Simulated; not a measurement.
Timings for CHCl3Cr: PBE, PBE0 and more

CHCl3Cr has 6 atoms, and is taken here as neutral and with spin multiplicity 3, which need not be its ground state. A run at the PBE0-D4/def2-TZVP level (193 basis functions) finished in 26 s, on 4 threads of an Arm Neoverse V2. Every run below took under a minute.

Neighbour distances: Cr–Cl 2.12 Å, Cr–C 1.57 Å, C–H 1.10 Å. Single points, run with an electronic-structure code. Settings: def2-TZVP (193 functions); unrestricted; no search from other starts. Each run used 4 threads of an Arm Neoverse V2.

Method     Energy (hartree)  Wall time  Notes
PBE-D4     −2463.03474       32 s       started from an earlier run
r²SCAN-D4  −2463.71794       32 s       started from an earlier run
PBE0-D4    −2463.10084       26 s

No ratio to PBE-D4 is drawn for r²SCAN-D4 or PBE0-D4, because of different settings or a start from an earlier run.

The PBE0-D4 run was launched with:
    dft run in.yaml --threads 4 --pin off --events-out ev --progress --plain --max-ram 3916MiB

Times are wall-clock times, each measured once on a shared host, where other jobs can slow it. The program was a development build of December 2026, and later builds may differ in speed. Results belong to these settings; their convergence is not shown here.
